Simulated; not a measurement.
# What PBE and PBE0 cost for Li4Al

Li4Al has 5 atoms, and is taken here with a charge of −1 and with spin multiplicity 3, which need not be its ground state. A run at the PBE0-D4/def2-TZVPD level (111 basis functions) finished in 2.3 s, on 4 threads of an Arm Neoverse V2.

Neighbour distances: Li–Al 2.66 to 2.76 Å, Li–Li 2.92 to 3.19 Å. Single points, run with an electronic-structure code. Settings: def2-TZVPD (111 functions); unrestricted; no search from other starts. Each run used 4 threads of an Arm Neoverse V2.

| Method | Energy (hartree) | Wall time | Notes |
| --- | --- | --- | --- |
| PBE-D4 | −272.29848 | 1.4 s | started from an earlier run |
| r²SCAN-D4 | −272.46929 | 7.0 s | started from an earlier run |
| PBE0-D4 | −272.33057 | 2.3 s |  |

No ratio to PBE-D4 is drawn for r²SCAN-D4 or PBE0-D4, because of different settings or a start from an earlier run. The highest filled level lies above zero in at least one run, where the extra charge is then held only by the finite basis.

The PBE0-D4 run was launched with `dft run in.yaml --threads 4 --pin off --events-out ev --progress --plain --max-ram 3916MiB`.

Each time is the wall time of a single run on a host shared with other jobs, which makes it rough. The times of the program are those of a development build of December 2026. Results belong to these settings; their convergence is not shown here.
